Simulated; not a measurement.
# AlSiH3F2 at 6 levels of theory: results, times and hardware

AlSiH3F2 has 7 atoms, and is taken here as neutral and with spin multiplicity 1. A run at the CCSD(T)/def2-TZVPP level (188 basis functions) finished in 53 s, on 2 threads of an Arm Neoverse V2.

Neighbour distances include: Al–Si 2.37 Å, Si–F 1.78 Å, Al–F 1.65 to 1.97 Å, Si–H 1.49 Å. Single points, computed with an electronic-structure code. Settings: def2-TZVPP (188 functions). Each run used 2 threads of an Arm Neoverse V2.
- PBE-D4: 2.0 s; energy −733.14822 hartree
- r²SCAN-D4: 4.2 s; energy −733.49194 hartree
- B3LYP-D4: 2.9 s; energy −733.68228 hartree
- PBE0-D4: 2.7 s; energy −733.19797 hartree, HOMO–LUMO gap 6.03 eV
- ωB97M-V: 9.5 s; energy −733.53661 hartree
- CCSD(T) (12 frozen orbitals): 53 s; energy −732.44574 hartree, correlation energy −0.75367 hartree

At the same numerical settings on the same kind of machine, r²SCAN-D4 took about 2.1 times as long as PBE-D4, ωB97M-V about 4.8 times and CCSD(T) about 27 times.

The CCSD(T) run was launched with `dft run in.yaml --threads 2 --pin off --events-out ev --progress --plain --max-ram 4352MiB`.

Times are wall-clock times, each measured once on a shared host, where other jobs can slow it. The times of the program are those of a development build of December 2026. Unless noted, its times include a search for a lower state from other starts. The results hold for the settings shown, and need not be converged.
